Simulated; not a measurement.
# C3H4F3NOS: results and run times by method

C3H4F3NOS (SMILES N=C(O)CSC(F)(F)F) has 13 atoms, and is taken here as neutral and with spin multiplicity 1. A run at the CCSD(T)/def2-SVP level (150 basis functions) needed 3.4 min, on 2 threads of an Arm Neoverse N1.

Neighbour distances include: C–S 1.82 to 1.83 Å, C–F 1.33 to 1.34 Å, C–O 1.35 Å, C–N 1.26 Å. Single points, run with an electronic-structure code. Each run used 2 threads of an Arm Neoverse N1.

| Method | Basis | Energy (hartree) | Correlation energy (hartree) | Wall time | Notes |
| --- | --- | --- | --- | --- | --- |
| MP2 | def2-TZVPP (346 functions) | −943.17062 | −1.83749 | 40 s | 13 frozen orbitals |
| CCSD(T) | def2-SVP (150 functions) | −942.03962 | −1.51183 | 3.4 min | 13 frozen orbitals |

No ratio is drawn from the two times, since the runs differ in settings.

Another geometry was used too. Neighbour distances include: C–S 1.82 to 1.83 Å, C–F 1.33 Å, C–O 1.33 Å, C–N 1.25 Å. Single point, run with an electronic-structure code. Settings: def2-SVP (150 functions); no search from other starts. r²SCAN-D4 took 7.8 s on 2 threads of an Arm Neoverse N1. Result: energy −943.60042 hartree, HOMO–LUMO gap 5.41 eV.

The CCSD(T)/def2-SVP run was launched with `dft run input.yaml --threads 2 --pin off --max-ram 5220MiB --events-out events.jsonl --progress --plain --runs-dir runs`.

Each time is the wall time of a single run on a shared host, where other jobs can slow it. The program was a development build of December 2026, and later builds may differ in speed. Unless noted, its times include a search for a lower state from other starts. Results belong to these settings; their convergence is not shown here.
